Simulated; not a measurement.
# Timings for Hf16Si16HO64: PBE, HSE06 and more

The system is a supercell of composition Hf16Si16HO64. A run at the HSE06 level (97 atoms, 1×1×1 k mesh) needed 50 s, on one NVIDIA H100 GPU and 4 threads of an AMD EPYC 7R13 (Zen 3), building on an earlier run. Every run below took under a minute.

Cell: 97 atoms, edges of 11.159 Å, angles of 106.9°, 106.9° and 114.8°, 10.96 Å³ per atom. Single points with forces, run with an electronic-structure code. Settings: a 1×1×1 k mesh; spin-polarised; total moment held. Each one ran with one NVIDIA H100 GPU and 4 threads of an AMD EPYC 7R13 (Zen 3).
- PBE (plane waves to 420 eV with PAW (an earlier set); started from an earlier run): 2.9 s; gap 1.74 eV, largest force 0.014 eV/Å, net moment 1.00 μB
- r²SCAN (plane waves to 500 eV with PAW (an earlier set)): 4.5 s; gap 2.64 eV, largest force 0.294 eV/Å, net moment 1.00 μB
- HSE06 (plane waves to 420 eV with PAW (an earlier set); started from an earlier run; also populations, field gradients and analysis of states): 50 s; gap 3.48 eV, largest force 0.387 eV/Å, net moment 1.00 μB

No ratio to PBE is drawn for r²SCAN or HSE06, since the runs differ in settings. From PBE to HSE06 the gap goes from 1.74 to 3.48 eV.

Each time is the wall time of a single run on a shared host, where other jobs can slow it. Other jobs may have used the GPU too. The program was a development build of December 2026, and later builds may differ in speed. With spin, its times can include a search for a lower state. Gaps lie between the cell's highest filled and lowest empty level on the k mesh. The 1×1×1 mesh is coarse, and a denser one would cost more. The results hold for the settings shown, and need not be converged.
